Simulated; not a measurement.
# Timings for C6H9FO: HF and r²SCAN

C6H9FO (SMILES CCC1(F)CCC1=O) has 17 atoms, and is taken here as neutral and with spin multiplicity 1. A run at the r²SCAN-D4/def2-SVP level (157 basis functions) needed 2.2 s, on 4 threads of an Arm Neoverse V1. Every run below took under ten seconds.

Neighbour distances: C–F 1.38 Å, C–O 1.19 Å, C–C 1.51 to 1.54 Å, C–H 1.09 Å. Single points, computed with an electronic-structure code. Hardware for each run: 4 threads of an Arm Neoverse V1.
- r²SCAN-D4 (def2-SVP, 157 functions; no search from other starts): 2.2 s; energy −408.56681 hartree
- HF (STO-3G, 49 functions): 0.22 s; energy −401.54110 hartree

No ratio is drawn from the two times, since the runs differ in settings.

The r²SCAN-D4/def2-SVP run was launched with `dft run input.yaml --threads 4 --pin off --max-ram 7830MiB --events-out events.jsonl --progress --plain --runs-dir runs`.

Times are wall-clock times, each measured once on a shared host, where other jobs can slow it. The program was a development build of December 2026, and later builds may differ in speed. Unless noted, its times include a search for a lower state from other starts. Results belong to these settings; their convergence is not shown here.
